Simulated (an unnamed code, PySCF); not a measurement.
The cost of calculations on GaNH2Cl2

GaNH2Cl2 has 6 atoms, and is taken here with a charge of +1 and with spin multiplicity 2. A run at the MP2/def2-TZVPP level (191 basis functions) needed 93 s in PySCF, on 1 thread of an Arm Neoverse V1.

Neighbour distances: Ga–Cl 2.13 Å, Ga–N 1.79 Å, N–H 1.01 Å. Single points, computed with the unnamed code. Settings: def2-TZVP (165 functions); unrestricted; no search from other starts; started from an earlier run. Hardware for each run: 4 threads of an Arm Neoverse V1.

Method     Energy (hartree)
PBE-D4     −2900.30496
r²SCAN-D4  −2900.93375
PBE0-D4    −2900.41172

No ratio to PBE-D4 is drawn for r²SCAN-D4 or PBE0-D4, because of a start from an earlier run.

Another geometry was used too. Neighbour distances: Ga–Cl 2.12 Å, Ga–N 1.79 Å, N–H 1.00 Å. Single points, computed with PySCF 2.14.0. Settings: def2-TZVPP (191 functions); unrestricted. Each one ran with 1 thread of an Arm Neoverse V1.

Method    Energy (hartree)  Correlation energy (hartree)  Wall time  Notes
PBE-D4    −2900.30656       –                             13 min
B3LYP-D4  −2901.11400       –                             2.6 min
MP2       −2898.48435       −0.74912                      93 s       20 frozen orbitals

No ratio to PBE-D4 is drawn for B3LYP-D4 or MP2, since the runs differ in settings.

The MP2/def2-TZVPP run was launched with:
    OMP_NUM_THREADS=1 python calc.py

Each time is the wall time of a single run on a host shared with other jobs, which makes it rough. The results hold for the settings shown, and need not be converged.
